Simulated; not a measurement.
# How long does HSE06 take for La3ScN4?

The system is a crystal of composition La3ScN4. A run at the HSE06 level (8 atoms, 6×6×2 k mesh) took 96 s, on 4 threads of an Intel Xeon 6975P-C (Granite Rapids). Every run below took under five minutes.

Cell: 8 atoms, space group P3m1, edges of 4.002, 4.002 and 11.579 Å, angles of 90°, 90° and 120°, 20.08 Å³ per atom. Single points with forces and stress, run with an electronic-structure code. Settings: no spin polarisation.

| Method | Basis | k mesh | Gap (eV) | Pressure (GPa) | Largest force (eV/Å) | Wall time | Hardware | Notes |
| --- | --- | --- | --- | --- | --- | --- | --- | --- |
| PBE | PAW, 420 eV | 12×12×2 | 1.35 | 0.6 | 0.087 | 6.3 s | 4 threads, Intel Xeon 6975P-C (Granite Rapids) | also bands on a path |
| r²SCAN | PAW, 500 eV | 6×6×2 | 1.69 | 0.0 | 0.005 | 9.7 s | 2 threads, Arm Neoverse V2 |  |
| HSE06 | PAW, 420 eV | 6×6×2 | 2.39 | −0.9 | 0.192 | 96 s | 4 threads, Intel Xeon 6975P-C (Granite Rapids) | also bands on a path |
| PBE0 | PAW, 420 eV | 6×6×2 | 3.08 | −0.8 | 0.203 | 95 s | 4 threads, Intel Xeon 6975P-C (Granite Rapids) | also bands on a path |

No ratio to PBE is drawn for r²SCAN, HSE06 or PBE0, since the runs differ in hardware or settings.

Starting cell: 8 atoms, space group P3m1, edges of 4.001, 4.001 and 11.654 Å, angles of 90°, 90° and 120°, 20.20 Å³ per atom. Relaxation of cell and atoms, run with an electronic-structure code. Further output: fields on a grid. Settings: plane waves to 500 eV with PAW; a 6×6×2 k mesh; no spin polarisation. r²SCAN took 20 s on 4 threads of an Intel Xeon 6975P-C (Granite Rapids). Result: relaxed volume 20.08 Å³/atom, gap 1.69 eV.

The HSE06 run was launched with `dft run input.yaml --threads 4 --pin off --max-ram 6451MiB --backend cpu --events-out ev --progress --plain --runs-dir out`.

Times are wall-clock times, each measured once on a host shared with other jobs, which makes it rough. The times of the program are those of a development build of December 2026. Gaps are read on the k mesh, which can miss the band edges. Results belong to these settings; their convergence is not shown here.
